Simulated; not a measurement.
# The cost of calculations on C3H12B2Si

C3H12B2Si (SMILES BC(B)[SiH2]CC) has 18 atoms, and is taken here as neutral and with spin multiplicity 1. A run at the r²SCAN-D4/def2-SVP level (148 basis functions) took 2.0 s, on 4 threads of an Arm Neoverse V1. Every run below took under ten seconds.

Neighbour distances include: Si–C 1.91 to 1.93 Å, C–C 1.53 Å, B–C 1.55 Å, Si–H 1.47 Å. Single points, run with an electronic-structure code. Hardware for each run: 4 threads of an Arm Neoverse V1.

| Method | Basis | Energy (hartree) | Wall time | Notes |
| --- | --- | --- | --- | --- |
| r²SCAN-D4 | def2-SVP (148 functions) | −460.34283 | 2.0 s | no search from other starts |
| HF | STO-3G (46 functions) | −453.57268 | 0.18 s |  |

No ratio is drawn from the two times, since the runs differ in settings.

The r²SCAN-D4/def2-SVP run was launched with `dft run input.yaml --threads 4 --pin off --max-ram 7830MiB --events-out events.jsonl --progress --plain --runs-dir runs`.

Each time is the wall time of a single run on a host shared with other jobs, which makes it rough. The times of the program are those of a development build of December 2026. Unless noted, its times include a search for a lower state from other starts. The results hold for the settings shown, and need not be converged.
